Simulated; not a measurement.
How long does CCSD(T) take for HfTe2?

HfTe2 has 3 atoms, and is taken here with a charge of +1 and with spin multiplicity 2. A run at the CCSD(T)/def2-TZVP level (140 basis functions) took 28 s, on 4 threads of an Arm Neoverse V2, building on an earlier run.

Neighbour distances: Hf–Te 2.66 Å, Te–Te 2.85 Å. Single points, run with an electronic-structure code. Settings: def2-TZVP (140 functions); unrestricted; no search from other starts; core potential; started from an earlier run. Each run used 4 threads of an Arm Neoverse V2.

Method        Energy (hartree)  Correlation energy (hartree)  Wall time  Notes
PBE-D4        −583.86489        –                             2.4 s      also forces
revPBE-D4     −584.00190        –                             2.4 s
r²SCAN-D4     −584.07618        –                             7.5 s
CAM-B3LYP-D4  −583.77188        –                             6.5 s
PBE0-D4       −583.85599        –                             4.6 s
CCSD(T)       −582.41935        −1.13865                      28 s       8 frozen orbitals

No ratio to PBE-D4 is drawn for the higher levels, since the runs differ in settings.

The CCSD(T) run was launched with:
    dft run in.yaml --threads 4 --pin off --events-out ev --progress --plain --max-ram 3916MiB

Times are wall-clock times, each measured once on a host shared with other jobs, which makes it rough. The program was a development build of December 2026, and later builds may differ in speed. Results belong to these settings; their convergence is not shown here.
